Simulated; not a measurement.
# What PBE and CCSD(T) cost for CH9NOSi2

CH9NOSi2 (SMILES CO[SiH2][SiH2]N) has 14 atoms, and is taken here as neutral and with spin multiplicity 1. A run at the CCSD(T)/def2-TZVPP level (303 basis functions) needed 6.6 min, on 4 threads of an Intel Xeon Platinum 8488C (Sapphire Rapids). Every run below took under ten minutes.

Neighbour distances include: Si–Si 2.35 Å, Si–O 1.65 Å, Si–N 1.73 Å, C–O 1.41 Å. Single points, computed with an electronic-structure code. Each run used 4 threads of an Intel Xeon Platinum 8488C (Sapphire Rapids).

| Method | Basis | Energy (hartree) | Correlation energy (hartree) | HOMO–LUMO gap (eV) | Dipole (D) | Wall time | Notes |
| --- | --- | --- | --- | --- | --- | --- | --- |
| PBE-D4 | def2-TZVPP (303 functions) | −752.11647 | – | 4.79 | 2.26 | 2.6 s | also forces |
| r²SCAN-D4 | def2-TZVPP (303 functions) | −752.47551 | – | 5.40 | 2.30 | 4.0 s | also forces |
| PBE0-D4 | def2-TZVPP (303 functions) | −752.18813 | – | 6.93 | – | 3.3 s |  |
| ωB97M-V | def2-TZVPP (303 functions) | −752.49790 | – | 10.74 | 2.32 | 9.5 s | also forces |
| ωB97X-V | def2-TZVPP (303 functions) | −752.47774 | – | 11.25 | – | 7.5 s |  |
| B2PLYP | def2-TZVPP (303 functions) | −752.24589 | – | – | – | 5.5 s | 13 frozen orbitals |
| MP2 | def2-QZVPP (581 functions) | −751.40367 | −0.94151 | – | – | 26 s | 13 frozen orbitals |
| CCSD(T) | def2-TZVPP (303 functions) | −751.40400 | −0.96879 | – | – | 6.6 min | 13 frozen orbitals |

On like hardware and at like settings, r²SCAN-D4/def2-TZVPP took about 1.5 times as long as PBE-D4/def2-TZVPP, and ωB97M-V/def2-TZVPP about 3.6 times. No ratio to PBE-D4/def2-TZVPP is drawn for the other higher levels, since the runs differ in settings.

The CCSD(T)/def2-TZVPP run was launched with `dft run in.yaml --threads 4 --pin off --events-out ev --progress --plain --max-ram 10444MiB`.

Times are wall-clock times, each measured once on a host shared with other jobs, which makes it rough. The times of the program are those of a development build of December 2026. Unless noted, its times include a search for a lower state from other starts. The results hold for the settings shown, and need not be converged.
